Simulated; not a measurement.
The cost of calculations on PNH

PNH has 3 atoms, and is taken here as neutral and with spin multiplicity 2. A run at the CCSD(T)/def2-QZVPP level (157 basis functions) finished in 36 s, on 4 threads of an Intel Xeon Platinum 8259CL (Cascade Lake). Every run below took under a minute.

Neighbour distances: P–N 1.55 Å, P–H 1.45 Å. Single points, run with an electronic-structure code.

Method    Basis                       Energy (hartree)  Correlation energy (hartree)  Wall time  Hardware                                              Notes
PBE       6-31G (24 functions)        −396.30480        –                             0.65 s     1 thread, AMD EPYC 7R13 (Zen 3)                       unrestricted
r²SCAN    6-31G (24 functions)        −396.46633        –                             1.3 s      1 thread, AMD EPYC 7R13 (Zen 3)                       unrestricted
HF        6-31G (24 functions)        −395.59753        –                             0.31 s     1 thread, AMD EPYC 7R13 (Zen 3)                       unrestricted
B3LYP     6-31G (24 functions)        −396.53928        –                             0.64 s     1 thread, AMD EPYC 7R13 (Zen 3)                       unrestricted
PBE0      6-31G (24 functions)        −396.32226        –                             0.70 s     1 thread, AMD EPYC 7R13 (Zen 3)                       unrestricted
ωB97M-V   6-31G (24 functions)        −396.47699        –                             2.3 s      1 thread, AMD EPYC 7R13 (Zen 3)                       unrestricted
B2PLYP    6-31G (24 functions)        −396.29680        –                             1.1 s      1 thread, AMD EPYC 7R13 (Zen 3)                       6 frozen orbitals; unrestricted
RPA@PBE   6-31G (24 functions)        −395.83449        −0.27982                      0.94 s     1 thread, AMD EPYC 7R13 (Zen 3)                       6 frozen orbitals; unrestricted
CCSD(T)   6-31G (24 functions)        −395.76304        −0.16551                      1.7 s      1 thread, AMD EPYC 7R13 (Zen 3)                       6 frozen orbitals; unrestricted
CCSD(T)   def2-QZVPP (157 functions)  −396.11519        −0.36479                      36 s       4 threads, Intel Xeon Platinum 8259CL (Cascade Lake)  6 frozen orbitals; unrestricted
CCSDT(Q)  6-31G (24 functions)        −395.76529        −0.16775                      5.5 s      1 thread, AMD EPYC 7R13 (Zen 3)                       6 frozen orbitals; unrestricted
CCSDTQ    6-31G (24 functions)        −395.76525        −0.16771                      48 s       1 × NVIDIA H100 + 2 threads, AMD EPYC 7R13 (Zen 3)    6 frozen orbitals; unrestricted
full CI   6-31G (24 functions)        −395.76535        –                             19 s       1 × NVIDIA H100 + 2 threads, AMD EPYC 7R13 (Zen 3)    6 frozen orbitals; restricted open-shell

No ratio to PBE/6-31G is drawn for the higher levels, because of different hardware or settings or searches for a lower state. ⟨S²⟩ of the unrestricted determinant reaches 1.28, against 0.75 for a pure spin state. CCSDTQ/6-31G lies 2.21 millihartree below CCSD(T)/6-31G. The T1 diagnostic reaches 0.086, so coupled cluster is less dependable here than usual.

The CCSD(T)/def2-QZVPP run was launched with:
    dft run in.yaml --threads 4 --pin off --events-out ev --progress --plain --max-ram 9574MiB

Each time is the wall time of a single run on a shared host, where other jobs can slow it. Other jobs may have used the GPU too. The times of the program are those of a development build of December 2026. Unless noted, its times include a search for a lower state from other starts. Results belong to these settings; their convergence is not shown here.
